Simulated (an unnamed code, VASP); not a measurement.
# Au3BP2: results and run times by method

The system is a crystal of composition Au3BP2. A relaxation of cell and atoms at the r²SCAN+rVV10 level (6 atoms, 12×12×4 k mesh) finished in 2.9 h in VASP, with 1 MPI rank on an Intel Xeon.

Starting cell: 6 atoms, space group P3m1, edges of 3.795, 3.795 and 8.807 Å, angles of 90°, 90° and 120°, 18.31 Å³ per atom. Relaxation of cell and atoms, computed with VASP 6.6.1. Settings: plane waves to 600 eV with PAW (Au, B, P); a 12×12×4 k mesh; no spin polarisation. r²SCAN+rVV10 took 2.9 h with 1 MPI rank on an Intel Xeon. Result: relaxed volume 18.64 Å³/atom, no gap.

The time of r²SCAN+rVV10 includes a first step with PBE, which took 2.1 min.

Starting cell: 6 atoms, space group P3m1, edges of 4.079, 4.079 and 9.913 Å, angles of 90°, 90° and 120°, 23.80 Å³ per atom. Relaxation of cell and atoms, computed with the unnamed code. Further output: fields on a grid. Settings: plane waves to 420 eV with PAW; a 6×6×2 k mesh; no spin polarisation. PBEsol result: relaxed volume 18.31 Å³/atom, no gap.

Each step of the r²SCAN+rVV10 run was launched with `mpirun -np 1 vasp_std > vasp.out`.

Each time is the wall time of a single run on a shared host, where other jobs can slow it. The unnamed code was a development build of December 2026. Results belong to these settings; their convergence is not shown here.
